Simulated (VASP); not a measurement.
# The cost of calculations on TiTaTe4

The system is a crystal of composition TiTaTe4. A relaxation of cell and atoms at the r²SCAN level (6 atoms, 12×12×2 k mesh) took 32 min in VASP, with 4 MPI ranks on a virtual AMD Turin.

Starting cell: 6 atoms, space group P-3m1, edges of 3.736, 3.736 and 14.133 Å, angles of 90°, 90° and 120°, 28.48 Å³ per atom. Relaxations of cell and atoms, computed with VASP 6.6.1. Settings: plane waves to 600 eV with PAW (Ta_pv, Te, Ti_sv); no spin polarisation.
- PBEsol (7×7×2 mesh): 18 min with 1 MPI rank on an AMD EPYC 9R45 (Zen 5); relaxed volume 25.37 Å³/atom, no gap
- r²SCAN (12×12×2 mesh): 32 min with 4 MPI ranks on a virtual AMD Turin; relaxed volume 28.62 Å³/atom, no gap

No cost ratio is given, since the runs differ in hardware and settings. The time of r²SCAN includes a first step with PBE, which took 2.3 min. A busy host probably lengthened the run of r²SCAN.

Each step of the r²SCAN run was launched with `mpirun -np 4 vasp_std > vasp.out`.

Times are wall-clock times, each measured once on a shared host, where other jobs can slow it. The results hold for the settings shown, and need not be converged.
